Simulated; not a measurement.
# How long does CCSD(T) take for C5H7NS?

C5H7NS (SMILES Cc1[nH]ccc1S) has 14 atoms, and is taken here as neutral and with spin multiplicity 1. A run at the CCSD(T)/def2-SVP level (137 basis functions) needed 58 s, on 2 threads of an Intel Xeon at 2.5 GHz (Skylake/Cascade Lake). Every run below took under a minute.

Neighbour distances include: C–S 1.77 Å, C–N 1.37 to 1.38 Å, C–C 1.38 to 1.49 Å, S–H 1.36 Å. Single points, run with an electronic-structure code. Hardware for each run: 2 threads of an Intel Xeon at 2.5 GHz (Skylake/Cascade Lake).

| Method | Basis | Energy (hartree) | Correlation energy (hartree) | Wall time | Notes |
| --- | --- | --- | --- | --- | --- |
| MP2 | def2-TZVPP (326 functions) | −646.67920 | −1.19491 | 33 s | 11 frozen orbitals |
| CCSD(T) | def2-SVP (137 functions) | −646.13543 | −1.06026 | 58 s | 11 frozen orbitals |

No ratio is drawn from the two times, since the runs differ in settings.

Another geometry was used too. Neighbour distances include: C–S 1.77 Å, C–N 1.36 Å, C–C 1.37 to 1.49 Å, S–H 1.33 Å. Single point, computed with an electronic-structure code. Settings: def2-SVP (137 functions); no search from other starts. r²SCAN-D4 took 4.8 s on 2 threads of an Intel Xeon at 2.5 GHz (Skylake/Cascade Lake). Result: energy −647.20325 hartree, HOMO–LUMO gap 4.99 eV.

The CCSD(T)/def2-SVP run was launched with `dft run input.yaml --threads 2 --pin off --max-ram 5220MiB --events-out events.jsonl --progress --plain --runs-dir runs`.

Each time is the wall time of a single run on a host shared with other jobs, which makes it rough. The times of the program are those of a development build of December 2026. Unless noted, its times include a search for a lower state from other starts. Results belong to these settings; their convergence is not shown here.
